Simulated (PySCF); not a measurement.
# How long does HSE06 take for C3H7O?

C3H7O (SMILES [CH2]COC) has 11 atoms, and is taken here as neutral and with spin multiplicity 2. A run at the HSE06/def2-TZVP level (166 basis functions) took 25 s in PySCF, on 1 thread of an Arm Neoverse N1. Every run below took under a minute.

Neighbour distances: C–O 1.40 Å, C–C 1.49 Å, C–H 1.09 to 1.11 Å. Single points, computed with PySCF 2.14.0 (with in-house routines). Settings: def2-TZVP (166 functions); unrestricted; density fitting. Hardware for each run: 1 thread of an Arm Neoverse N1.

| Method | Energy (hartree) | Dipole (D) | Wall time |
| --- | --- | --- | --- |
| LDA | −192.07597 | 0.98 | 16 s |
| HSE06 | −193.53247 | 1.07 | 25 s |
| PBE0-D3(BJ) | −193.52055 | 1.06 | 15 s |

With matching settings and hardware, PBE0-D3(BJ) took about as long as LDA.

Each time is the wall time of a single run on a shared host, where other jobs can slow it. The results hold for the settings shown, and need not be converged.
